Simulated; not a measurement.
# What r²SCAN and CCSD(T) cost for C8H10

C8H10 (SMILES C#CC1(C=C)CCC1) has 18 atoms, and is taken here as neutral and with spin multiplicity 1. A run at the CCSD(T)/def2-SVP level (162 basis functions) needed 46 s, on 2 threads of an AMD EPYC 9R45 (Zen 5). Every run below took under a minute.

Neighbour distances: C–C 1.21 to 1.58 Å, C–H 1.07 to 1.10 Å. Single points, computed with an electronic-structure code. Each run used 2 threads of an AMD EPYC 9R45 (Zen 5).

| Method | Basis | Energy (hartree) | Correlation energy (hartree) | Wall time | Notes |
| --- | --- | --- | --- | --- | --- |
| MP2 | def2-TZVPP (388 functions) | −310.05504 | −1.29978 | 15 s | 8 frozen orbitals |
| CCSD(T) | def2-SVP (162 functions) | −309.60866 | −1.18962 | 46 s | 8 frozen orbitals |

No ratio is drawn from the two times, since the runs differ in settings.

Another geometry was used too. Neighbour distances: C–C 1.20 to 1.55 Å, C–H 1.05 to 1.09 Å. Single point, run with an electronic-structure code. Settings: def2-SVP (162 functions); no search from other starts. r²SCAN-D4 took 1.9 s on 2 threads of an AMD EPYC 9R45 (Zen 5). Result: energy −310.31850 hartree, HOMO–LUMO gap 5.81 eV.

The CCSD(T)/def2-SVP run was launched with `dft run input.yaml --threads 2 --pin off --max-ram 5220MiB --events-out events.jsonl --progress --plain --runs-dir runs`.

Times are wall-clock times, each measured once on a shared host, where other jobs can slow it. The times of the program are those of a development build of December 2026. Unless noted, its times include a search for a lower state from other starts. The results hold for the settings shown, and need not be converged.
